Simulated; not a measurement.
# CH2AlClSi at 2 levels of theory: results, times and hardware

CH2AlClSi has 6 atoms, and is taken here as neutral and with spin multiplicity 1. A run at the r²SCAN-D4/def2-SVP level (78 basis functions) took 1.3 s, on 1 thread of an Intel Xeon Platinum 8488C (Sapphire Rapids). Every run below took under ten seconds.

Neighbour distances include: Al–Cl 2.03 Å, Al–Si 2.79 Å, Si–C 1.72 Å, Al–C 1.96 Å. Single points, computed with an electronic-structure code. Each one ran with 1 thread of an Intel Xeon Platinum 8488C (Sapphire Rapids).
- r²SCAN-D4 (def2-SVP, 78 functions; no search from other starts): 1.3 s; energy −1030.90290 hartree
- HF (STO-3G, 34 functions): 0.18 s; energy −1017.61407 hartree

No ratio is drawn from the two times, since the runs differ in settings.

The r²SCAN-D4/def2-SVP run was launched with `dft run input.yaml --threads 1 --pin off --max-ram 2610MiB --events-out events.jsonl --progress --plain --runs-dir runs`.

Times are wall-clock times, each measured once on a host shared with other jobs, which makes it rough. The program was a development build of December 2026, and later builds may differ in speed. Unless noted, its times include a search for a lower state from other starts. Results belong to these settings; their convergence is not shown here.
